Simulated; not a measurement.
# Al3BiP2: results and run times by method

The system is a crystal of composition Al3BiP2. A run at the r²SCAN level (6 atoms, 6×6×10 k mesh) needed 58 s, on 1 thread of an Arm Neoverse N1.

Cell: 6 atoms, space group P6/mmm, edges of 6.357, 6.357 and 3.383 Å, angles of 90°, 90° and 120°, 19.73 Å³ per atom. Single points with forces and stress, computed with an electronic-structure code. Settings: a 6×6×10 k mesh; no spin polarisation. Hardware for each run: 1 thread of an Arm Neoverse N1.

| Method | Basis | Gap (eV) | Pressure (GPa) | Wall time | Notes |
| --- | --- | --- | --- | --- | --- |
| PBE | PAW, 420 eV | none | 0.0 | 3.0 min | also bands on a path, DOS, Bader charges, populations and fields on a grid |
| r²SCAN | PAW, 500 eV | none | −1.5 | 58 s |  |

No ratio is drawn from the two times, since the runs differ in settings.

The r²SCAN run was launched with `dft run input.yaml --threads 1 --pin off --max-ram 2560MiB --backend cpu --events-out ev --progress --plain --runs-dir out`.

Times are wall-clock times, each measured once on a host shared with other jobs, which makes it rough. The times of the program are those of a development build of December 2026. Results belong to these settings; their convergence is not shown here.
